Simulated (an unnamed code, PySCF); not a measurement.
# The cost of calculations on C2H7FSSi

C2H7FSSi (SMILES CS[SiH2]CF) has 12 atoms, and is taken here as neutral and with spin multiplicity 1. A run at the CCSD(T)/def2-TZVPP level (275 basis functions) needed 3.9 min in the unnamed code, on 4 threads of an Arm Neoverse V1.

Neighbour distances include: Si–S 2.12 Å, C–S 1.82 Å, Si–C 1.90 Å, C–F 1.39 Å. Single points, computed with the unnamed code. Each run used 4 threads of an Arm Neoverse V1.

| Method | Basis | Energy (hartree) | Correlation energy (hartree) | HOMO–LUMO gap (eV) | Dipole (D) | Wall time | Notes |
| --- | --- | --- | --- | --- | --- | --- | --- |
| LDA | def2-TZVPP (275 functions) | −864.12651 | – | 4.88 | – | 1.6 s |  |
| BLYP-D4 | def2-TZVPP (275 functions) | −868.02015 | – | 5.00 | – | 2.6 s |  |
| B97M-V | def2-TZVPP (275 functions) | −867.85294 | – | 5.58 | – | 12 s |  |
| r²SCAN-D4 | def2-TZVPP (275 functions) | −867.92026 | – | 5.58 | 0.58 | 6.0 s | also forces |
| HSE06-D4 | def2-TZVPP (275 functions) | −867.59269 | – | 6.38 | – | 4.3 s |  |
| LC-ωPBE | def2-TZVPP (275 functions) | −867.75795 | – | 12.09 | – | 3.1 s |  |
| PBE0-D4 | def2-TZVPP (275 functions) | −867.61636 | – | 7.16 | – | 3.9 s |  |
| PBE-QIDH | def2-TZVPP (275 functions) | −867.41482 | – | – | – | 7.0 s | 13 frozen orbitals |
| MP2 | def2-QZVPP (521 functions) | −866.82501 | −0.97033 | – | – | 30 s | 13 frozen orbitals |
| RPA@PBE | def2-TZVPP (275 functions) | −867.26795 | −1.50561 | – | – | 6.5 s | 13 frozen orbitals |
| CCSD(T) | def2-TZVPP (275 functions) | −866.81673 | −0.99045 | – | – | 3.9 min | 13 frozen orbitals |

At the same numerical settings on the same kind of machine, PBE-QIDH/def2-TZVPP took about 4.5 times as long as LDA/def2-TZVPP, RPA@PBE/def2-TZVPP about 4.2 times and CCSD(T)/def2-TZVPP about 150 times. No ratio to LDA/def2-TZVPP is drawn for r²SCAN-D4/def2-TZVPP or MP2/def2-QZVPP, since the runs differ in settings.

Another geometry was used too. Neighbour distances include: Si–S 2.14 Å, C–S 1.82 Å, Si–C 1.90 Å, C–F 1.38 Å. NMR calculations, run with PySCF 2.14.0 (with in-house routines). Settings: pcSseg-2 (292 functions); density fitting. Hardware for each run: 1 thread of an Arm Neoverse V1.

| Method | Mean C shielding (ppm) | Mean H shielding (ppm) | HOMO–LUMO gap (eV) |
| --- | --- | --- | --- |
| PBE | 131.8 | 27.45 | 4.81 |
| B3LYP | 132.7 | 27.78 | 6.39 |

The CCSD(T)/def2-TZVPP run was launched with `dft run in.yaml --threads 4 --pin off --events-out ev --progress --plain --max-ram 10444MiB`.

Times are wall-clock times, each measured once on a host shared with other jobs, which makes it rough. The times of the unnamed code are those of a development build of December 2026. Unless noted, its times include a search for a lower state from other starts. Results belong to these settings; their convergence is not shown here.
